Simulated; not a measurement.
# Timings for CH8AlClSi2: PBE and PBE0

CH8AlClSi2 (SMILES [SiH3][AlH][CH]([SiH3])Cl) has 13 atoms, and is taken here as neutral and with spin multiplicity 1. A geometry optimisation at the PBE0-D4/STO-3G level (49 basis functions) finished in 2.6 min, on 1 thread of an Arm Neoverse N1.

Neighbour distances at the start include: Al–Si 2.31 Å, C–Cl 1.78 Å, Si–C 1.85 Å, Al–C 1.98 Å. Geometry optimisations, computed with an electronic-structure code.
- PBE-D4 (def2-SVP, 126 functions): 25 s on 4 threads of an Arm Neoverse V2; energy −1323.39257 hartree, dipole 1.54 D
- PBE0-D4 (STO-3G, 49 functions): 2.6 min on 1 thread of an Arm Neoverse N1; energy −1308.92745 hartree, dipole 2.05 D

No ratio is drawn from the two times, since the runs differ in hardware and settings.

The PBE0-D4/STO-3G run was launched with `dft run input.yaml --threads 1 --pin off --max-ram 2048MiB --backend cpu --events-out ev --progress --plain --runs-dir out`.

Each time is the wall time of a single run on a shared host, where other jobs can slow it. The times of the program are those of a development build of December 2026. Unless noted, its times include a search for a lower state from other starts. The results hold for the settings shown, and need not be converged.
